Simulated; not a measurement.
# The cost of calculations on Li2S

Li2S has 3 atoms, and is taken here with a charge of +1 and with spin multiplicity 2. A run at the CCSD(T)/def2-TZVPP level (80 basis functions) took 0.90 s, on 4 threads of an Arm Neoverse V1, building on an earlier run. Every run below took under ten seconds.

Neighbour distances: Li–S 2.26 Å. Single points, run with an electronic-structure code. Settings: unrestricted. Hardware for each run: 4 threads of an Arm Neoverse V1.

| Method | Basis | Energy (hartree) | Correlation energy (hartree) | Wall time | Notes |
| --- | --- | --- | --- | --- | --- |
| LDA | def2-TZVP (65 functions) | −411.42087 | – | 0.30 s | no search from other starts; started from an earlier run |
| PBE-D4 | def2-TZVP (65 functions) | −412.85711 | – | 0.45 s | no search from other starts; started from an earlier run |
| r²SCAN-D4 | def2-TZVP (65 functions) | −413.04407 | – | 1.2 s | no search from other starts; started from an earlier run; also forces |
| HF | STO-3G (19 functions) | −407.80759 | – | 0.05 s | no search from other starts |
| B3LYP-D4 | def2-TZVP (65 functions) | −413.11246 | – | 0.50 s | no search from other starts; started from an earlier run |
| HSE06-D4 | def2-TZVP (65 functions) | −412.89239 | – | 0.60 s | no search from other starts; started from an earlier run |
| PBE0-D4 | def2-TZVP (65 functions) | −412.90156 | – | 0.85 s | started from an earlier run |
| B2PLYP | def2-TZVP (65 functions) | −412.94305 | – | 0.65 s | 5 frozen orbitals; no search from other starts; started from an earlier run |
| MP2 | def2-TZVP (65 functions) | −412.53648 | −0.20867 | 0.20 s | 5 frozen orbitals; no search from other starts; started from an earlier run |
| RPA@PBE | def2-TZVP (65 functions) | −412.71722 | −0.40373 | 0.60 s | 5 frozen orbitals; no search from other starts; started from an earlier run |
| CCSD(T) | def2-TZVPP (80 functions) | −412.57822 | −0.24960 | 0.90 s | 5 frozen orbitals; no search from other starts; started from an earlier run |

No ratio to PBE-D4/def2-TZVP is drawn for the higher levels, because of different settings or a start from an earlier run.

The CCSD(T)/def2-TZVPP run was launched with `dft run in.yaml --threads 4 --pin off --events-out ev --progress --plain --max-ram 3916MiB`.

Each time is the wall time of a single run on a host shared with other jobs, which makes it rough. The program was a development build of December 2026, and later builds may differ in speed. Unless noted, its times include a search for a lower state from other starts. Results belong to these settings; their convergence is not shown here.
